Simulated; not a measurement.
# How long does CCSD(T) take for C6H7BO?

C6H7BO (SMILES Bc1ccoc1C=C) has 15 atoms, and is taken here as neutral and with spin multiplicity 1. A run at the CCSD(T)/def2-SVP level (147 basis functions) needed 1.7 min, on 2 threads of an Intel Xeon at 2.5 GHz (Skylake/Cascade Lake).

Neighbour distances include: C–O 1.35 to 1.37 Å, C–C 1.34 to 1.45 Å, B–C 1.52 Å, C–H 1.09 Å. Single points, run with an electronic-structure code. Each one ran with 2 threads of an Intel Xeon at 2.5 GHz (Skylake/Cascade Lake).
- MP2 (def2-TZVPP, 346 functions; 8 frozen orbitals): 54 s; energy −332.17709 hartree, correlation energy −1.27640 hartree
- CCSD(T) (def2-SVP, 147 functions; 8 frozen orbitals): 1.7 min; energy −331.67455 hartree, correlation energy −1.14369 hartree

No cost ratio is given, since the runs differ in settings.

Another geometry was used too. Neighbour distances include: C–O 1.35 Å, C–C 1.33 to 1.44 Å, B–C 1.53 Å, C–H 1.07 to 1.08 Å. Single point, run with an electronic-structure code. Settings: def2-SVP (147 functions); no search from other starts. r²SCAN-D4 took 6.0 s on 2 threads of an Intel Xeon at 2.5 GHz (Skylake/Cascade Lake). Result: energy −332.43110 hartree, HOMO–LUMO gap 3.06 eV.

The CCSD(T)/def2-SVP run was launched with `dft run input.yaml --threads 2 --pin off --max-ram 5220MiB --events-out events.jsonl --progress --plain --runs-dir runs`.

Each time is the wall time of a single run on a host shared with other jobs, which makes it rough. The times of the program are those of a development build of December 2026. Unless noted, its times include a search for a lower state from other starts. Results belong to these settings; their convergence is not shown here.
